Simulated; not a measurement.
# Timings for TlTe: PBE and r²SCAN

The system is a crystal of composition TlTe. A relaxation of cell and atoms at the r²SCAN level (2 atoms, 12×12×12 k mesh) finished in 1.9 min, on 1 thread of an Intel Xeon Platinum 8259CL (Cascade Lake).

Starting cell: 2 atoms, space group F-43m, edges of 4.798 Å, angles of 60°, 39.05 Å³ per atom. Relaxation of cell and atoms, computed with an electronic-structure code. Settings: plane waves to 500 eV with PAW; a 12×12×12 k mesh; no spin polarisation. r²SCAN took 1.9 min on 1 thread of an Intel Xeon Platinum 8259CL (Cascade Lake). Result: relaxed volume 45.05 Å³/atom, no gap.

Starting cell: 2 atoms, space group F-43m, edges of 4.856 Å, angles of 60°, 40.49 Å³ per atom. Relaxation of cell and atoms, computed with an electronic-structure code. Settings: plane waves to 420 eV with PAW; a 10×10×10 k mesh; no spin polarisation. PBE took 61 s on 1 thread of an Intel Xeon at 2.5 GHz (Skylake/Cascade Lake). Result: relaxed volume 46.71 Å³/atom, no gap.

The r²SCAN run was launched with `dft run input.yaml --threads 1 --pin off --max-ram 2560MiB --backend cpu --events-out ev --progress --plain --runs-dir out`.

Each time is the wall time of a single run on a shared host, where other jobs can slow it. The times of the program are those of a development build of December 2026. Results belong to these settings; their convergence is not shown here.
